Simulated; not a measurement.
# How long does CCSD(T) take for CH2BO?

CH2BO has 5 atoms, and is taken here with a charge of −1 and with spin multiplicity 1. A run at the CCSD(T)/def2-TZVPPD level (148 basis functions) finished in 15 s, on 2 threads of an Arm Neoverse V1. Every run below took under a minute.

Neighbour distances: C–O 1.36 Å, B–C 1.32 Å, O–H 0.96 Å, B–H 1.19 Å. Single points, computed with an electronic-structure code. Settings: def2-TZVPPD (148 functions). Each run used 2 threads of an Arm Neoverse V1.

| Method | Energy (hartree) | Correlation energy (hartree) | HOMO–LUMO gap (eV) | Wall time | Notes |
| --- | --- | --- | --- | --- | --- |
| PBE-D4 | −139.18584 | – | – | 1.4 s |  |
| r²SCAN-D4 | −139.27049 | – | – | 2.4 s |  |
| B3LYP-D4 | −139.36546 | – | – | 1.6 s |  |
| PBE0-D4 | −139.18566 | – | 2.88 | 1.4 s |  |
| ωB97M-V | −139.30063 | – | – | 5.5 s |  |
| CCSD(T) | −139.06846 | −0.55706 | – | 15 s | 3 frozen orbitals |

With matching settings and hardware, r²SCAN-D4 took about 1.6 times as long as PBE-D4, ωB97M-V about 3.8 times and CCSD(T) about 10 times. The highest filled level lies above zero in at least one run, where the extra charge is then held only by the finite basis.

The CCSD(T) run was launched with `dft run in.yaml --threads 2 --pin off --events-out ev --progress --plain --max-ram 4352MiB`.

Each time is the wall time of a single run on a shared host, where other jobs can slow it. The program was a development build of December 2026, and later builds may differ in speed. Unless noted, its times include a search for a lower state from other starts. Results belong to these settings; their convergence is not shown here.
